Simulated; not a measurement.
# YGa6: results and run times by method

The system is a crystal of composition YGa6. A relaxation of cell and atoms at the r²SCAN level (14 atoms, 6×6×4 k mesh) finished in 2.2 min, on 4 threads of an Intel Xeon Platinum 8375C (Ice Lake). Every run below took under ten minutes.

Starting cell: 14 atoms, space group P4/nbm, edges of 5.947, 5.947 and 7.549 Å, angles of 90°, 19.07 Å³ per atom. Relaxations of cell and atoms, run with an electronic-structure code. Settings: no spin polarisation.
- PBE (plane waves to 420 eV with PAW; 6×6×6 mesh): 8.4 min on 1 thread of an Arm Neoverse V2; relaxed volume 19.47 Å³/atom, no gap
- r²SCAN (plane waves to 500 eV with PAW (an earlier set); 6×6×4 mesh): 2.2 min on 4 threads of an Intel Xeon Platinum 8375C (Ice Lake); relaxed volume 18.87 Å³/atom, no gap

No cost ratio is given, since the runs differ in hardware and settings.

The r²SCAN run was launched with `dft run input.yaml --threads 4 --pin off --max-ram 10240MiB --backend cpu --events-out ev --progress --plain --runs-dir out`.

Each time is the wall time of a single run on a shared host, where other jobs can slow it. The times of the program are those of a development build of December 2026. The results hold for the settings shown, and need not be converged.
